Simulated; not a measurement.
# Timings for Cu16O: LDA, r²SCAN and more

The system is a supercell of composition Cu16O. A run at the r²SCAN level (17 atoms, 4×4×4 k mesh) finished in 15 s, on one NVIDIA H100 GPU and 2 threads of an AMD EPYC 7R13 (Zen 3).

Cell: 17 atoms, edges of 6.288 Å, angles of 109.5°, 11.26 Å³ per atom. Single points with forces, run with an electronic-structure code. Settings: a 4×4×4 k mesh; no spin polarisation. Each one ran with one NVIDIA H100 GPU and 2 threads of an AMD EPYC 7R13 (Zen 3).

| Method | Basis | Gap (eV) | Largest force (eV/Å) | Wall time |
| --- | --- | --- | --- | --- |
| LDA | PAW (an earlier set), 420 eV | none | 0.150 | 20 s |
| PBEsol | PAW (an earlier set), 420 eV | none | 0.078 | 16 s |
| r²SCAN | PAW (an earlier set), 500 eV | none | 0.048 | 15 s |

No ratio to LDA is drawn for r²SCAN, since the runs differ in settings.

Times are wall-clock times, each measured once on a shared host, where other jobs can slow it. Other jobs may have used the GPU too. The program was a development build of December 2026, and later builds may differ in speed. Results belong to these settings; their convergence is not shown here.
